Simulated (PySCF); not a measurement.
# Timings for CH7BNO2: HCTH407 and PBE0

CH7BNO2 (SMILES [NH3+]CB(O)O) has 12 atoms, and is taken here with a charge of +1 and with spin multiplicity 1. An NMR calculation at the PBE0/pcSseg-1 level (120 basis functions) needed 9.1 s in PySCF, on 1 thread of an Arm Neoverse V1. Every run below took under a minute.

Neighbour distances include: C–N 1.49 Å, B–O 1.32 to 1.35 Å, B–C 1.62 Å, O–H 0.96 Å. NMR calculations, computed with PySCF 2.14.0 (with in-house routines). Settings: pcSseg-1 (120 functions); density fitting. Each run used 1 thread of an Arm Neoverse V1.

| Method | Mean C shielding (ppm) | Mean H shielding (ppm) | HOMO–LUMO gap (eV) | Wall time | Notes |
| --- | --- | --- | --- | --- | --- |
| HCTH407 | 149.4 | 27.09 | 7.03 | 12 s |  |
| PBE0 | 153.3 | 27.09 | 9.67 | 9.1 s | also field gradients |

No ratio is drawn from the two times, since the runs differ in settings.

Each time is the wall time of a single run on a host shared with other jobs, which makes it rough. Results belong to these settings; their convergence is not shown here.
